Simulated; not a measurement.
# Timings for Be2V: LDA, r²SCAN and more

The system is a crystal of composition Be2V. A relaxation of cell and atoms at the r²SCAN level (12 atoms, 9×9×6 k mesh) needed 32 s, on 4 threads of an Arm Neoverse V2. Every run below took under a minute.

Starting cell: 12 atoms, space group P6_3/mmc, edges of 4.366, 4.366 and 7.041 Å, angles of 90°, 90° and 120°, 9.69 Å³ per atom. Relaxations of cell and atoms, computed with an electronic-structure code. Settings: a 9×9×6 k mesh; no spin polarisation. Each one ran with 4 threads of an Arm Neoverse V2.

| Method | Basis | Relaxed volume (Å³/atom) | Gap (eV) | Wall time | Notes |
| --- | --- | --- | --- | --- | --- |
| LDA | PAW, 420 eV | 9.17 | none | 18 s |  |
| PBEsol | PAW, 420 eV | 9.47 | none | 15 s |  |
| r²SCAN | PAW, 500 eV | 9.63 | none | 32 s | also fields on a grid |

No ratio to LDA is drawn for r²SCAN, since the runs differ in settings.

The r²SCAN run was launched with `dft run input.yaml --threads 4 --pin off --max-ram 10240MiB --backend cpu --events-out ev --progress --plain --runs-dir out`.

Each time is the wall time of a single run on a shared host, where other jobs can slow it. The program was a development build of December 2026, and later builds may differ in speed. The results hold for the settings shown, and need not be converged.
